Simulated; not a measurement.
# The cost of calculations on Cu3H2

Cu3H2 has 5 atoms, and is taken here as neutral and with spin multiplicity 2. A run at the PBE0-D4/def2-TZVP level (147 basis functions) finished in 5.5 s, on 4 threads of an Arm Neoverse V2, building on an earlier run. Every run below took under ten seconds.

Neighbour distances: Cu–Cu 2.55 Å, Cu–H 1.56 to 1.61 Å. Single points, computed with an electronic-structure code. Settings: def2-TZVP (147 functions); unrestricted; no search from other starts; started from an earlier run. Hardware for each run: 4 threads of an Arm Neoverse V2.
- PBE-D4: 2.7 s; energy −4922.03593 hartree
- r²SCAN-D4: 7.0 s; energy −4922.71408 hartree
- PBE0-D4: 5.5 s; energy −4922.01114 hartree

No ratio to PBE-D4 is drawn for r²SCAN-D4 or PBE0-D4, because of a start from an earlier run.

The PBE0-D4 run was launched with `dft run in.yaml --threads 4 --pin off --events-out ev --progress --plain --max-ram 3916MiB`.

Times are wall-clock times, each measured once on a host shared with other jobs, which makes it rough. The times of the program are those of a development build of December 2026. Results belong to these settings; their convergence is not shown here.
